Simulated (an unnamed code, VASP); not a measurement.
The cost of calculations on ZrSi3O8

The system is a crystal of composition ZrSi3O8. A relaxation of cell and atoms at the r²SCAN level (12 atoms, 6×6×4 k mesh) needed 3.1 min in the unnamed code, on 2 threads of an Arm Neoverse V2.

Starting cell: 12 atoms, space group P-42m, edges of 4.271, 4.271 and 7.444 Å, angles of 90°, 11.32 Å³ per atom. Relaxation of cell and atoms, computed with the unnamed code. Settings: plane waves to 500 eV with PAW; a 6×6×4 k mesh; no spin polarisation. r²SCAN took 3.1 min on 2 threads of an Arm Neoverse V2. Result: relaxed volume 11.20 Å³/atom, gap 4.95 eV.

Starting cell: 12 atoms, space group P-42m, edges of 4.289, 4.289 and 8.486 Å, angles of 90°, 13.01 Å³ per atom. Relaxation of cell and atoms, run with VASP 6.6.1. Settings: plane waves to 600 eV with PAW (O, Si, Zr_sv); a 6×6×4 k mesh; no spin polarisation; PBE. Result: relaxed volume 12.65 Å³/atom, gap 4.11 eV.

The r²SCAN run was launched with:
    dft run input.yaml --threads 2 --pin off --max-ram 5120MiB --backend cpu --events-out ev --progress --plain --runs-dir out

Each time is the wall time of a single run on a shared host, where other jobs can slow it. The times of the unnamed code are those of a development build of December 2026. Gaps are read on the k mesh, which can miss the band edges. Results belong to these settings; their convergence is not shown here.
